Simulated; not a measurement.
# Timings for CH3BFInO: r²SCAN, CCSD(T) and more

CH3BFInO has 8 atoms, and is taken here as neutral and with spin multiplicity 1. A run at the CCSD(T)/def2-SVP level (97 basis functions) finished in 11 s, on 2 threads of an Arm Neoverse V1. Every run below took under a minute.

Neighbour distances include: In–O 2.11 Å, B–F 1.38 Å, B–O 1.32 Å, B–C 1.57 Å. Single points, computed with an electronic-structure code. Settings: core potential. Each one ran with 2 threads of an Arm Neoverse V1.
- PBE0 (def2-TZVPD, 237 functions; also forces): 9.9 s; energy −429.98346 hartree, HOMO–LUMO gap 5.42 eV, dipole 2.59 D
- MP2 (def2-TZVPP, 216 functions; 8 frozen orbitals): 5.4 s; energy −429.12135 hartree, correlation energy −1.02306 hartree
- CCSD(T) (def2-SVP, 97 functions; 8 frozen orbitals): 11 s; energy −428.51401 hartree, correlation energy −0.70865 hartree

No ratio to PBE0/def2-TZVPD is drawn for MP2/def2-TZVPP or CCSD(T)/def2-SVP, since the runs differ in settings.

Another geometry was used too. Neighbour distances include: In–O 2.22 Å, B–F 1.48 Å, B–O 1.28 Å, B–C 1.58 Å. Single point, run with an electronic-structure code. Settings: def2-SVP (97 functions); no search from other starts; core potential. r²SCAN-D4 took 1.9 s on 2 threads of an Arm Neoverse V1. Result: energy −429.89837 hartree.

The CCSD(T)/def2-SVP run was launched with `dft run input.yaml --threads 2 --pin off --max-ram 4350MiB --events-out events.jsonl --progress --plain --runs-dir runs`.

Each time is the wall time of a single run on a host shared with other jobs, which makes it rough. The times of the program are those of a development build of December 2026. Unless noted, its times include a search for a lower state from other starts. Results belong to these settings; their convergence is not shown here.
